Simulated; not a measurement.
The cost of calculations on CH3Zn

CH3Zn has 5 atoms, and is taken here with a charge of +1 and with spin multiplicity 1. A run at the CCSD(T)/def2-TZVPP level (137 basis functions) needed 3.2 s, on 2 threads of an Intel Xeon 6975P-C (Granite Rapids).

Neighbour distances: Zn–C 1.98 Å, C–H 1.09 Å. Single points, run with an electronic-structure code. Settings: def2-TZVPP (137 functions). Each one ran with 2 threads of an Intel Xeon 6975P-C (Granite Rapids).

Method     Energy (hartree)  Correlation energy (hartree)  HOMO–LUMO gap (eV)  Wall time  Notes
PBE-D4     −1818.68683       –                             –                   0.70 s
r²SCAN-D4  −1818.96442       –                             –                   1.1 s
B3LYP-D4   −1819.06904       –                             –                   0.85 s
PBE0-D4    −1818.71100       –                             5.49                0.85 s
ωB97M-V    −1818.88292       –                             –                   2.1 s
CCSD(T)    −1817.79817       −0.65251                      –                   3.2 s      10 frozen orbitals

At the same numerical settings on the same kind of machine, ωB97M-V took about 2.0 times as long as r²SCAN-D4, and CCSD(T) about 3.0 times. No ratio to r²SCAN-D4 is drawn for B3LYP-D4 or PBE0-D4, because of a very short run.

The CCSD(T) run was launched with:
    dft run in.yaml --threads 2 --pin off --events-out ev --progress --plain --max-ram 4352MiB

Times are wall-clock times, each measured once on a shared host, where other jobs can slow it. The times of the program are those of a development build of December 2026. Unless noted, its times include a search for a lower state from other starts. Results belong to these settings; their convergence is not shown here.
